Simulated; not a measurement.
# C4H5B2Br: results and run times by method

C4H5B2Br (SMILES BC1=CC=C(Br)B1) has 12 atoms, and is taken here as neutral and with spin multiplicity 1. A run at the r²SCAN-D4/def2-SVP level (141 basis functions) took 8.7 s, on 2 threads of an AMD EPYC (Zen 3). Every run below took under ten seconds.

Neighbour distances include: C–Br 1.89 Å, C–C 1.34 to 1.47 Å, B–C 1.54 to 1.59 Å, C–H 1.08 Å. Single points, computed with an electronic-structure code. Each run used 2 threads of an AMD EPYC (Zen 3).
- r²SCAN-D4 (def2-SVP, 141 functions; no search from other starts): 8.7 s; energy −2778.60512 hartree, HOMO–LUMO gap 1.70 eV
- HF (STO-3G, 53 functions): 1.7 s; energy −2745.87052 hartree

No ratio is drawn from the two times, since the runs differ in settings.

The r²SCAN-D4/def2-SVP run was launched with `dft run input.yaml --threads 2 --pin off --max-ram 5220MiB --events-out events.jsonl --progress --plain --runs-dir runs`.

Times are wall-clock times, each measured once on a host shared with other jobs, which makes it rough. The times of the program are those of a development build of December 2026. Unless noted, its times include a search for a lower state from other starts. The results hold for the settings shown, and need not be converged.
